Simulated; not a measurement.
# What PBE and r²SCAN cost for YIn

The system is a crystal of composition YIn. A relaxation of cell and atoms at the r²SCAN level (2 atoms, 6×6×6 k mesh) took 17 s, on 1 thread of a virtual AMD Turin (Zen 5). Every run below took under a minute.

Starting cell: 2 atoms, space group R-3m, edges of 5.677 Å, angles of 34.3°, 25.95 Å³ per atom. Relaxations of cell and atoms, computed with an electronic-structure code. Settings: a 6×6×6 k mesh; no spin polarisation.
- PBE (plane waves to 420 eV with PAW): 14 s on 1 thread of an Arm Neoverse N1; relaxed volume 28.70 Å³/atom, no gap
- r²SCAN (plane waves to 500 eV with PAW): 17 s on 1 thread of a virtual AMD Turin (Zen 5); relaxed volume 28.73 Å³/atom, no gap

No ratio is drawn from the two times, since the runs differ in hardware and settings.

The r²SCAN run was launched with `dft run input.yaml --threads 1 --pin off --max-ram 3072MiB --backend cpu --events-out ev --progress --plain --runs-dir out`.

Times are wall-clock times, each measured once on a shared host, where other jobs can slow it. The times of the program are those of a development build of December 2026. Results belong to these settings; their convergence is not shown here.
